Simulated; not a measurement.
# TiTe3 at 2 levels of theory: results, times and hardware

The system is a crystal of composition TiTe3. A relaxation of cell and atoms at the r²SCAN level (8 atoms, 6×10×4 k mesh) finished in 12 min, on 2 threads of a virtual AMD Turin (Zen 5).

Starting cell: 8 atoms, space group P2_1/m, edges of 5.990, 3.735 and 10.147 Å, angles of 90°, 96.8° and 90°, 28.18 Å³ per atom. Relaxation of cell and atoms, computed with an electronic-structure code. Settings: plane waves to 500 eV with PAW; a 6×10×4 k mesh; no spin polarisation. r²SCAN took 12 min on 2 threads of a virtual AMD Turin (Zen 5). Result: relaxed volume 28.29 Å³/atom, no gap.

Starting cell: 8 atoms, space group P2_1/m, edges of 5.605, 3.969 and 10.099 Å, angles of 90°, 97.1° and 90°, 27.87 Å³ per atom. Relaxation of cell and atoms, run with an electronic-structure code. Settings: plane waves to 420 eV with PAW; a 4×6×2 k mesh; no spin polarisation. PBEsol took 88 s on 2 threads of an Arm Neoverse V2. Result: relaxed volume 25.84 Å³/atom, no gap.

The r²SCAN run was launched with `dft run input.yaml --threads 2 --pin off --max-ram 5120MiB --backend cpu --events-out ev --progress --plain --runs-dir out`.

Times are wall-clock times, each measured once on a host shared with other jobs, which makes it rough. The program was a development build of December 2026, and later builds may differ in speed. Results belong to these settings; their convergence is not shown here.
